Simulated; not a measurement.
# The cost of calculations on SO2

The system is a crystal of composition SO2. A relaxation of cell and atoms at the r²SCAN+rVV10 level (3 atoms, 12×12×4 k mesh) finished in 67 s, on 2 threads of an Arm Neoverse N1.

Starting cell: 3 atoms, space group P-3m1, edges of 2.911, 2.911 and 5.652 Å, angles of 90°, 90° and 120°, 13.83 Å³ per atom. Relaxation of cell and atoms, run with an electronic-structure code. Settings: plane waves to 500 eV with PAW; a 12×12×4 k mesh; no spin polarisation. r²SCAN+rVV10 took 67 s on 2 threads of an Arm Neoverse N1. Result: relaxed volume 11.26 Å³/atom, no gap.

Starting cell: 3 atoms, space group P-3m1, edges of 3.327, 3.327 and 5.445 Å, angles of 90°, 90° and 120°, 17.40 Å³ per atom. Relaxation of cell and atoms, computed with an electronic-structure code. Settings: plane waves to 420 eV with PAW; a 9×9×4 k mesh; no spin polarisation. PBEsol took 17 s on 2 threads of an Arm Neoverse N1. Result: relaxed volume 13.83 Å³/atom, no gap.

The r²SCAN+rVV10 run was launched with `dft run input.yaml --threads 2 --pin off --max-ram 2211MiB --backend cpu --events-out ev --progress --plain --runs-dir out`.

Times are wall-clock times, each measured once on a shared host, where other jobs can slow it. The times of the program are those of a development build of December 2026. The results hold for the settings shown, and need not be converged.
